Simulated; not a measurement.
# Timings for SiBr4: HF and r²SCAN

SiBr4 has 5 atoms, and is taken here as neutral and with spin multiplicity 1. A run at the r²SCAN-D4/def2-SVP level (146 basis functions) took 6.9 s, on 2 threads of an Intel Xeon at 2.5 GHz (Skylake/Cascade Lake).

Neighbour distances: Br–Br 2.29 Å, Si–Br 2.26 Å. No bond of normal length joins Br2 and SiBr2, which come within 3.39 Å. Single points, run with an electronic-structure code. Each one ran with 2 threads of an Intel Xeon at 2.5 GHz (Skylake/Cascade Lake).
- r²SCAN-D4 (def2-SVP, 146 functions; no search from other starts): 6.9 s; energy −10584.76979 hartree
- HF (STO-3G, 81 functions): 2.8 s; energy −10464.32389 hartree

No ratio is drawn from the two times, since the runs differ in settings.

The r²SCAN-D4/def2-SVP run was launched with `dft run input.yaml --threads 2 --pin off --max-ram 4350MiB --events-out events.jsonl --progress --plain --runs-dir runs`.

Times are wall-clock times, each measured once on a host shared with other jobs, which makes it rough. The program was a development build of December 2026, and later builds may differ in speed. Unless noted, its times include a search for a lower state from other starts. The results hold for the settings shown, and need not be converged.
